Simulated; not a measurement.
How long does CCSD(T) take for AlSi4?

AlSi4 has 5 atoms, and is taken here with a charge of +1 and with spin multiplicity 1. A run at the CCSD(T)/def2-TZVPP level (210 basis functions) took 23 s, on 4 threads of an Arm Neoverse V1, building on an earlier run. Every run below took under a minute.

Neighbour distances: Si–Si 2.35 to 2.38 Å, Al–Si 2.77 Å. Single points, computed with an electronic-structure code. Settings: no search from other starts. Hardware for each run: 4 threads of an Arm Neoverse V1.

Method     Basis                       Energy (hartree)  Correlation energy (hartree)  HOMO–LUMO gap (eV)  Wall time  Notes
PBE-D4     def2-TZVP (185 functions)   −1399.42104       –                             1.30                2.0 s      started from an earlier run; also forces
B97M-V     def2-TZVP (185 functions)   −1399.76401       –                             1.73                7.5 s      started from an earlier run
r²SCAN-D4  def2-TZVP (185 functions)   −1399.97118       –                             1.47                4.3 s      started from an earlier run
HF         STO-3G (45 functions)       −1381.13735       –                             8.66                0.15 s
PBE0-D4    def2-TZVP (185 functions)   −1399.52390       –                             2.89                3.3 s      started from an earlier run
ωB97X-V    def2-TZVP (185 functions)   −1399.84410       –                             6.73                7.5 s      started from an earlier run
PBE-QIDH   def2-TZVP (185 functions)   −1399.05831       –                             –                   4.9 s      25 frozen orbitals; started from an earlier run
MP2        def2-TZVP (185 functions)   −1397.80641       −0.46306                      –                   2.2 s      25 frozen orbitals; started from an earlier run
CCSD(T)    def2-TZVPP (210 functions)  −1397.88308       −0.53944                      –                   23 s       25 frozen orbitals; started from an earlier run

No ratio to PBE-D4/def2-TZVP is drawn for the higher levels, since the runs differ in settings.

The CCSD(T)/def2-TZVPP run was launched with:
    dft run in.yaml --threads 4 --pin off --events-out ev --progress --plain --max-ram 4787MiB

Each time is the wall time of a single run on a shared host, where other jobs can slow it. The program was a development build of December 2026, and later builds may differ in speed. Results belong to these settings; their convergence is not shown here.
